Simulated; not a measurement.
# CH5GeNS: results and run times by method

CH5GeNS (SMILES N=[C](S)[GeH3]) has 9 atoms, and is taken here as neutral and with spin multiplicity 1. A run at the CCSD(T)/def2-TZVPP level (222 basis functions) finished in 89 s, on 4 threads of an Arm Neoverse V2. Every run below took under five minutes.

Neighbour distances include: Ge–C 1.97 Å, C–S 1.78 Å, C–N 1.26 Å, Ge–H 1.53 to 1.54 Å. Single points, run with an electronic-structure code. Each one ran with 4 threads of an Arm Neoverse V2.

| Method | Basis | Energy (hartree) | Correlation energy (hartree) | HOMO–LUMO gap (eV) | Dipole (D) | Wall time | Notes |
| --- | --- | --- | --- | --- | --- | --- | --- |
| PBE-D4 | def2-TZVPP (222 functions) | −2570.48358 | – | 4.45 | 1.47 | 1.9 s | also forces |
| r²SCAN-D4 | def2-TZVPP (222 functions) | −2570.99244 | – | 4.89 | 1.53 | 4.2 s | also forces |
| PBE0-D4 | def2-TZVPP (222 functions) | −2570.57193 | – | 6.78 | – | 2.6 s |  |
| ωB97M-V | def2-TZVPP (222 functions) | −2570.89651 | – | 11.11 | 1.56 | 9.0 s | also forces |
| ωB97X-V | def2-TZVPP (222 functions) | −2570.79895 | – | 11.35 | – | 6.5 s |  |
| B2PLYP | def2-TZVPP (222 functions) | −2570.50440 | – | – | – | 4.2 s | 16 frozen orbitals |
| MP2 | def2-QZVPP (423 functions) | −2569.30666 | −1.10741 | – | – | 16 s | 16 frozen orbitals |
| CCSD(T) | def2-TZVPP (222 functions) | −2569.01809 | −0.87656 | – | – | 89 s | 16 frozen orbitals |

At the same numerical settings on the same kind of machine, r²SCAN-D4/def2-TZVPP took about 2.2 times as long as PBE-D4/def2-TZVPP, and ωB97M-V/def2-TZVPP about 4.7 times. No ratio to PBE-D4/def2-TZVPP is drawn for the other higher levels, since the runs differ in settings.

The CCSD(T)/def2-TZVPP run was launched with `dft run in.yaml --threads 4 --pin off --events-out ev --progress --plain --max-ram 10444MiB`.

Each time is the wall time of a single run on a shared host, where other jobs can slow it. The program was a development build of December 2026, and later builds may differ in speed. Unless noted, its times include a search for a lower state from other starts. The results hold for the settings shown, and need not be converged.
